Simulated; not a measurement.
The cost of calculations on GaAlNH

GaAlNH has 4 atoms, and is taken here as neutral and with spin multiplicity 3, which need not be its ground state. A run at the CCSDT(Q)/cc-pVDZ level (64 basis functions) took 2.5 min, on 1 thread of an Arm Neoverse V2.

Neighbour distances: Ga–N 1.83 Å, Al–N 1.66 Å, Al–H 1.57 Å. Single points, computed with an electronic-structure code. Settings: cc-pVDZ (64 functions). Each run used 1 thread of an Arm Neoverse V2.

Method            Energy (hartree)  Correlation energy (hartree)  Dipole (D)  Wall time  Notes
PBE               −2221.98075       –                             –           28 s       unrestricted
r²SCAN            −2222.40236       –                             0.56        58 s       unrestricted; also forces
HF                −2220.04855       –                             –           12 s       unrestricted
B3LYP             −2222.53700       –                             –           17 s       unrestricted
BHLYP             −2222.40352       –                             –           14 s       unrestricted
ωB97X-V           −2222.21070       –                             –           46 s       unrestricted
B2PLYP            −2221.88382       –                             –           21 s       20 frozen orbitals; unrestricted
RPA@PBE           −2220.45007       −0.46071                      –           23 s       20 frozen orbitals; unrestricted
SC-NEVPT2(10,10)  −2220.29315       –                             –           64 s       frozen core; restricted open-shell
CCSD(T)           −2220.33608       −0.29310                      –           48 s       20 frozen orbitals; restricted open-shell; also forces
CCSDT(Q)          −2220.33993       −0.29427                      –           2.5 min    20 frozen orbitals; unrestricted

No ratio to PBE is drawn for the higher levels, because of different settings or searches for a lower state. Some correlated runs don't start from the lowest Hartree–Fock determinant. The T1 diagnostic reaches 0.048, so coupled cluster is less dependable here than usual.

The CCSDT(Q) run was launched with:
    dft run in.yaml --threads 1 --pin off --events-out ev --progress --plain --max-ram 2393MiB

Each time is the wall time of a single run on a host shared with other jobs, which makes it rough. The program was a development build of December 2026, and later builds may differ in speed. Unless noted, its times include a search for a lower state from other starts. Results belong to these settings; their convergence is not shown here.
